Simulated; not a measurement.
# Be3Ta at 2 levels of theory: results, times and hardware

The system is a crystal of composition Be3Ta. A relaxation of cell and atoms at the r²SCAN level (12 atoms, 12×12×12 k mesh) finished in 4.8 min, on 4 threads of an Intel Xeon at 2.7 GHz. Every run below took under ten minutes.

Starting cell: 12 atoms, space group R-3m, edges of 7.446 Å, angles of 35.6°, 10.41 Å³ per atom. Relaxations of cell and atoms, run with an electronic-structure code. Settings: a 12×12×12 k mesh; no spin polarisation.

| Method | Basis | Relaxed volume (Å³/atom) | Gap (eV) | Wall time | Hardware | Notes |
| --- | --- | --- | --- | --- | --- | --- |
| PBE | PAW, 420 eV | 10.44 | none | 5.3 min | 1 thread, Arm Neoverse V2 | also fields on a grid |
| r²SCAN | PAW, 500 eV | 10.38 | none | 4.8 min | 4 threads, Intel Xeon at 2.7 GHz |  |

No cost ratio is given, since the runs differ in hardware and settings.

The r²SCAN run was launched with `dft run input.yaml --threads 4 --pin off --max-ram 8192MiB --backend cpu --events-out ev --progress --plain --runs-dir out`.

Times are wall-clock times, each measured once on a shared host, where other jobs can slow it. The program was a development build of December 2026, and later builds may differ in speed. Results belong to these settings; their convergence is not shown here.
